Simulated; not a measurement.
# Ca3GeN: results and run times by method

The system is a crystal of composition Ca3GeN. A relaxation of cell and atoms at the r²SCAN level (5 atoms, 8×8×8 k mesh) took 1.9 min, on 1 thread of an Arm Neoverse N1. Every run below took under five minutes.

Starting cell: 5 atoms, space group Pm-3m, edges of 4.757 Å, angles of 90°, 21.53 Å³ per atom. Relaxations of cell and atoms, computed with an electronic-structure code. Settings: an 8×8×8 k mesh; no spin polarisation.

| Method | Basis | Relaxed volume (Å³/atom) | Gap (eV) | Wall time | Hardware | Notes |
| --- | --- | --- | --- | --- | --- | --- |
| PBE | PAW, 420 eV | 22.36 | none | 11 s | 1 thread, AMD EPYC 9R45 (Zen 5) | also fields on a grid |
| PBEsol | PAW, 420 eV | 21.50 | none | 10 s | 2 threads, Arm Neoverse V1 | also fields on a grid |
| r²SCAN | PAW, 500 eV | 22.01 | none | 1.9 min | 1 thread, Arm Neoverse N1 |  |

No ratio to PBE is drawn for r²SCAN, since the runs differ in hardware and settings.

The r²SCAN run was launched with `dft run input.yaml --threads 1 --pin off --max-ram 2560MiB --backend cpu --events-out ev --progress --plain --runs-dir out`.

Times are wall-clock times, each measured once on a host shared with other jobs, which makes it rough. The program was a development build of December 2026, and later builds may differ in speed. The results hold for the settings shown, and need not be converged.
